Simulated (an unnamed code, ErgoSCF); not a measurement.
# C4H10O: results and run times by method

C4H10O has 15 atoms, and is taken here with a charge of −1 and with spin multiplicity 2. A run at the B3LYP/6-31G level (65 basis functions) needed 60 s in ErgoSCF, on 1 thread of an Intel Xeon Platinum 8375C (Ice Lake). Every run below took under five minutes.

Neighbour distances: C–O 1.41 Å, C–C 1.52 Å, O–H 0.96 Å, C–H 1.09 to 1.10 Å. Single point, run with ErgoSCF 3.8. Settings: 6-31G (65 functions); unrestricted. B3LYP took 60 s on 1 thread of an Intel Xeon Platinum 8375C (Ice Lake). Result: energy −233.45839 hartree.

The geometry is the same as above. Single point, computed with the unnamed code. Settings: cc-pVDZ (120 functions); unrestricted. r²SCAN took 19 s on 1 thread of an Arm Neoverse V2. Result: energy −233.42312 hartree.

The B3LYP/6-31G run was launched with `ergo < ergo.in`.

Each time is the wall time of a single run on a shared host, where other jobs can slow it. The times of the unnamed code are those of a development build of December 2026. Unless noted, its times include a search for a lower state from other starts. Results belong to these settings; their convergence is not shown here.
